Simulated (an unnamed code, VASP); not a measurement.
LuBi2Sb3 at 2 levels of theory: results, times and hardware

The system is a crystal of composition LuBi2Sb3. A relaxation of cell and atoms at the r²SCAN+rVV10 level (6 atoms, 6×6×6 k mesh) needed 3.6 min in the unnamed code, on 2 threads of an Arm Neoverse V2.

Starting cell: 6 atoms, space group Immm, edges of 7.628 Å, angles of 146.4°, 132° and 59.9°, 30.17 Å³ per atom. Relaxation of cell and atoms, computed with the unnamed code. Settings: plane waves to 500 eV with PAW; a 6×6×6 k mesh; no spin polarisation. r²SCAN+rVV10 took 3.6 min on 2 threads of an Arm Neoverse V2. Result: relaxed volume 30.61 Å³/atom, no gap.

The cell is the same as at the start above. Single point with forces and stress, computed with VASP 6.6.1. Settings: plane waves to 600 eV with PAW (Bi_d, Lu, Sb); a 6×6×6 k mesh; no spin polarisation; PBEsol with 1 MPI rank on an Intel Xeon. Result: no gap, pressure 0.1 GPa, largest force 0.014 eV/Å.

The r²SCAN+rVV10 run was launched with:
    dft run input.yaml --threads 2 --pin off --max-ram 2211MiB --backend cpu --events-out ev --progress --plain --runs-dir out

Each time is the wall time of a single run on a shared host, where other jobs can slow it. The unnamed code was a development build of December 2026, and later builds may differ in speed. The results hold for the settings shown, and need not be converged.
